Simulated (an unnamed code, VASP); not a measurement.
# MnGa: results and run times by method

The system is a crystal of composition MnGa. A relaxation of cell and atoms at the r²SCAN level (2 atoms, 14×14×14 k mesh) needed 44 s in the unnamed code, on 1 thread of an Intel Xeon 6975P-C (Granite Rapids).

Starting cell: 2 atoms, space group Pm-3m, edges of 3.047 Å, angles of 90°, 14.15 Å³ per atom. Relaxation of cell and atoms, run with the unnamed code. Further output: populations. Settings: plane waves to 500 eV with PAW; a 14×14×14 k mesh; spin-polarised. r²SCAN took 44 s on 1 thread of an Intel Xeon 6975P-C (Granite Rapids). Result: relaxed volume 14.30 Å³/atom, no gap, net moment 3.48 μB.

Starting cell: 2 atoms, space group Pm-3m, edges of 3.004 Å, angles of 90°, 13.55 Å³ per atom. Relaxation of cell and atoms, run with VASP 6.6.1. Further output: populations. Settings: plane waves to 500 eV with PAW (Ga_d, Mn_pv); a 6×6×6 k mesh; spin-polarised; PBEsol. Result: relaxed volume 12.32 Å³/atom, no gap, net moment 1.76 μB.

The r²SCAN run was launched with `dft run input.yaml --threads 1 --pin off --max-ram 2560MiB --backend cpu --events-out ev --progress --plain --runs-dir out`.

Times are wall-clock times, each measured once on a shared host, where other jobs can slow it. The times of the unnamed code are those of a development build of December 2026. With spin, its times can include a search for a lower state. Some runs may not have reached the lowest state. The results hold for the settings shown, and need not be converged.
